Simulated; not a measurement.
What PBE and r²SCAN cost for NaCaLaF6

The system is a crystal of composition NaCaLaF6. A relaxation of cell and atoms at the r²SCAN level (9 atoms, 6×6×6 k mesh) finished in 29 s, on 8 threads of an Intel Xeon 6975P-C (Granite Rapids). Every run below took under a minute.

Starting cell: 9 atoms, space group P3, edges of 6.189, 6.189 and 3.800 Å, angles of 90°, 90° and 120°, 14.01 Å³ per atom. Relaxations of cell and atoms, run with an electronic-structure code. Settings: a 6×6×6 k mesh; no spin polarisation.

Method  Basis        Relaxed volume (Å³/atom)  Gap (eV)  Wall time  Hardware                                        Notes
PBE     PAW, 420 eV  13.81                     6.47      35 s       8 threads, Arm Neoverse V2                      also fields on a grid
PBEsol  PAW, 420 eV  13.15                     6.72      14 s       8 threads, AMD EPYC 9R45 (Zen 5)                also fields on a grid
r²SCAN  PAW, 500 eV  13.25                     7.45      29 s       8 threads, Intel Xeon 6975P-C (Granite Rapids)

No ratio to PBE is drawn for r²SCAN, since the runs differ in hardware and settings.

The r²SCAN run was launched with:
    dft run input.yaml --threads 8 --pin off --max-ram 16384MiB --backend cpu --events-out ev --progress --plain --runs-dir out

Each time is the wall time of a single run on a shared host, where other jobs can slow it. The times of the program are those of a development build of December 2026. Gaps are read on the k mesh, which can miss the band edges. The results hold for the settings shown, and need not be converged.
